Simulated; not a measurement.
# What PBE and CCSD(T) cost for NaAlSiH4

NaAlSiH4 has 7 atoms, and is taken here as neutral and with spin multiplicity 1. A run at the CCSD(T)/def2-TZVPP level (172 basis functions) took 28 s, on 2 threads of an Arm Neoverse V2. Every run below took under a minute.

Neighbour distances include: Al–Si 2.26 Å, Na–Si 2.79 Å, Na–Al 3.25 Å, Si–H 1.62 Å. No bond of normal length joins NaAlSiH2 and H2, which come within 2.88 Å. Single points, computed with an electronic-structure code. Settings: def2-TZVPP (172 functions). Each run used 2 threads of an Arm Neoverse V2.
- PBE-D4: 2.1 s; energy −696.16242 hartree
- r²SCAN-D4: 4.7 s; energy −696.47421 hartree
- B3LYP-D4: 3.0 s; energy −696.63088 hartree
- PBE0-D4: 2.9 s; energy −696.22283 hartree, HOMO–LUMO gap 3.36 eV
- ωB97M-V: 11 s; energy −696.48770 hartree
- CCSD(T) (11 frozen orbitals): 28 s; energy −695.41980 hartree, correlation energy −0.46976 hartree

At the same numerical settings on the same kind of machine, r²SCAN-D4 took about 2.2 times as long as PBE-D4, ωB97M-V about 5.1 times and CCSD(T) about 13 times.

The CCSD(T) run was launched with `dft run in.yaml --threads 2 --pin off --events-out ev --progress --plain --max-ram 4352MiB`.

Times are wall-clock times, each measured once on a host shared with other jobs, which makes it rough. The program was a development build of December 2026, and later builds may differ in speed. Unless noted, its times include a search for a lower state from other starts. The results hold for the settings shown, and need not be converged.
